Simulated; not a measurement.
# What r²SCAN and CCSD(T) cost for C4H5NO3Si

C4H5NO3Si (SMILES N#CC1OC(=O)OC1[SiH3]) has 14 atoms, and is taken here as neutral and with spin multiplicity 1. A run at the CCSD(T)/def2-SVP level (155 basis functions) took 1.9 min, on 2 threads of an Arm Neoverse V2. Every run below took under five minutes.

Neighbour distances include: Si–C 1.92 Å, C–O 1.18 to 1.42 Å, C–N 1.16 Å, C–C 1.47 to 1.55 Å. Single points, computed with an electronic-structure code. Each run used 2 threads of an Arm Neoverse V2.
- MP2 (def2-TZVPP, 360 functions; 13 frozen orbitals): 25 s; energy −724.13739 hartree, correlation energy −1.61476 hartree
- CCSD(T) (def2-SVP, 155 functions; 13 frozen orbitals): 1.9 min; energy −723.30056 hartree, correlation energy −1.39378 hartree

No cost ratio is given, since the runs differ in settings.

Another geometry was used too. Neighbour distances include: Si–C 1.93 Å, C–O 1.18 to 1.43 Å, C–N 1.14 Å, C–C 1.45 to 1.55 Å. Single point, computed with an electronic-structure code. Settings: def2-SVP (155 functions); no search from other starts. r²SCAN-D4 took 5.1 s on 2 threads of an Arm Neoverse V2. Result: energy −724.64425 hartree, HOMO–LUMO gap 6.04 eV.

The CCSD(T)/def2-SVP run was launched with `dft run input.yaml --threads 2 --pin off --max-ram 5220MiB --events-out events.jsonl --progress --plain --runs-dir runs`.

Times are wall-clock times, each measured once on a shared host, where other jobs can slow it. The times of the program are those of a development build of December 2026. Unless noted, its times include a search for a lower state from other starts. Results belong to these settings; their convergence is not shown here.
